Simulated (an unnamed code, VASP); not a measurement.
# AuAl3 at 2 levels of theory: results, times and hardware

The system is a crystal of composition AuAl3. A relaxation of cell and atoms at the r²SCAN level (4 atoms, 8×8×4 k mesh) took 37 s in the unnamed code, on 1 thread of a virtual AMD Turin (Zen 5).

Starting cell: 4 atoms, space group P4/mmm, edges of 2.789, 2.789 and 7.633 Å, angles of 90°, 14.84 Å³ per atom. Relaxation of cell and atoms, computed with the unnamed code. Settings: plane waves to 500 eV with PAW; an 8×8×4 k mesh; no spin polarisation. r²SCAN took 37 s on 1 thread of a virtual AMD Turin (Zen 5). Result: relaxed volume 16.18 Å³/atom, no gap.

Starting cell: 4 atoms, space group P4/mmm, edges of 2.795, 2.795 and 7.644 Å, angles of 90°, 14.92 Å³ per atom. Relaxation of cell and atoms, run with VASP 6.6.1. Settings: plane waves to 600 eV with PAW (Al, Au); an 8×8×4 k mesh; no spin polarisation; PBEsol with 1 MPI rank on an Intel Xeon 6975P-C (Granite Rapids). Result: relaxed volume 16.20 Å³/atom, no gap.

A busy host probably lengthened the run of PBEsol.

The r²SCAN run was launched with `dft run input.yaml --threads 1 --pin off --max-ram 2560MiB --backend cpu --events-out ev --progress --plain --runs-dir out`.

Times are wall-clock times, each measured once on a shared host, where other jobs can slow it. The times of the unnamed code are those of a development build of December 2026. Results belong to these settings; their convergence is not shown here.
